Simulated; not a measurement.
# What PBE and r²SCAN cost for TaW3

The system is a crystal of composition TaW3. A relaxation of cell and atoms at the r²SCAN level (4 atoms, 12×12×12 k mesh) needed 67 s, on 1 thread of an Arm Neoverse V2. Every run below took under five minutes.

Starting cell: 4 atoms, space group Fm-3m, edges of 4.524 Å, angles of 60°, 16.37 Å³ per atom. Relaxations of cell and atoms, computed with an electronic-structure code. Settings: a 12×12×12 k mesh; no spin polarisation.

| Method | Basis | Relaxed volume (Å³/atom) | Gap (eV) | Wall time | Hardware |
| --- | --- | --- | --- | --- | --- |
| PBE | PAW, 420 eV | 16.54 | none | 21 s | 2 threads, Arm Neoverse V1 |
| r²SCAN | PAW, 500 eV | 16.31 | none | 67 s | 1 thread, Arm Neoverse V2 |

No cost ratio is given, since the runs differ in hardware and settings.

The r²SCAN run was launched with `dft run input.yaml --threads 1 --pin off --max-ram 2560MiB --backend cpu --events-out ev --progress --plain --runs-dir out`.

Times are wall-clock times, each measured once on a host shared with other jobs, which makes it rough. The program was a development build of December 2026, and later builds may differ in speed. Results belong to these settings; their convergence is not shown here.
